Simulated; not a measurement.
How long does r²SCAN take for GdCu?

The system is a crystal of composition GdCu. A relaxation of cell and atoms at the r²SCAN level (2 atoms, 10×10×10 k mesh) finished in 25 s, on 8 threads of an Arm Neoverse V1.

Starting cell: 2 atoms, space group Pm-3m, edges of 3.514 Å, angles of 90°, 21.69 Å³ per atom. Relaxations of cell and atoms, computed with an electronic-structure code. Further output: populations. Settings: a 10×10×10 k mesh; spin-polarised. Each run used 8 threads of an Arm Neoverse V1.

Method  Basis        Relaxed volume (Å³/atom)  Gap (eV)  Net moment (μB)  Wall time  Notes
PBE     PAW, 420 eV  21.72                     none      7.13             4.6 s
PBEsol  PAW, 420 eV  20.46                     none      7.16             7.8 s      also fields on a grid
r²SCAN  PAW, 500 eV  21.14                     none      7.47             25 s       also fields on a grid

No ratio to PBE is drawn for r²SCAN, since the runs differ in settings.

The r²SCAN run was launched with:
    dft run input.yaml --threads 8 --pin off --max-ram 14336MiB --backend cpu --events-out ev --progress --plain --runs-dir out

Each time is the wall time of a single run on a shared host, where other jobs can slow it. The times of the program are those of a development build of December 2026. Some runs may not have reached the lowest state. Results belong to these settings; their convergence is not shown here.
